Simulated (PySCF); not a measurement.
# C7H10OSi at 2 levels of theory: results, times and hardware

C7H10OSi (SMILES C#CC1C[SiH]1C=COC) has 19 atoms, and is taken here as neutral and with spin multiplicity 1. An NMR calculation at the PBE0/pcSseg-1 level (210 basis functions) took 70 s in PySCF, on 1 thread of an Arm Neoverse N1. Every run below took under five minutes.

Neighbour distances include: Si–C 1.84 to 1.89 Å, C–O 1.34 to 1.40 Å, C–C 1.22 to 1.55 Å, Si–H 1.48 Å. NMR calculation with field gradients, computed with PySCF 2.14.0 (with in-house routines). Settings: pcSseg-1 (210 functions); density fitting. PBE0 took 70 s on 1 thread of an Arm Neoverse N1. Result: mean C shielding 115.0 ppm, mean H shielding 28.25 ppm, HOMO–LUMO gap 5.65 eV.

Another geometry was used too. Neighbour distances include: Si–C 1.83 to 1.89 Å, C–O 1.33 to 1.40 Å, C–C 1.22 to 1.56 Å, Si–H 1.49 Å. TDDFT calculation with polarisability, run with PySCF 2.14.0 (with in-house routines). Settings: def2-SVPD (267 functions); density fitting; continuum solvent, water. ωB97X-D (6 singlets) took 2.5 min on 1 thread of an Intel Xeon at 2.5 GHz. Result: lowest singlet excitation 5.56 eV, HOMO–LUMO gap 9.48 eV.

Each time is the wall time of a single run on a shared host, where other jobs can slow it. The results hold for the settings shown, and need not be converged.
